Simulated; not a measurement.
# What HF and r²SCAN cost for C3H4FGa

C3H4FGa has 9 atoms, and is taken here as neutral and with spin multiplicity 1. A run at the r²SCAN-D4/def2-SVP level (108 basis functions) finished in 1.2 s, on 2 threads of an Intel Xeon Platinum 8488C (Sapphire Rapids).

Neighbour distances: Ga–F 1.82 Å, C–C 1.20 to 1.44 Å, C–H 1.05 to 1.09 Å. No bond of normal length joins C3H4 and GaF, which come within 2.50 Å. Single points, run with an electronic-structure code. Hardware for each run: 2 threads of an Intel Xeon Platinum 8488C (Sapphire Rapids).
- r²SCAN-D4 (def2-SVP, 108 functions; no search from other starts): 1.2 s; energy −2140.86738 hartree
- HF (STO-3G, 42 functions): 1.2 s; energy −2113.31121 hartree

No ratio is drawn from the two times, since the runs differ in settings.

The r²SCAN-D4/def2-SVP run was launched with `dft run input.yaml --threads 2 --pin off --max-ram 4350MiB --events-out events.jsonl --progress --plain --runs-dir runs`.

Times are wall-clock times, each measured once on a shared host, where other jobs can slow it. The times of the program are those of a development build of December 2026. Unless noted, its times include a search for a lower state from other starts. The results hold for the settings shown, and need not be converged.
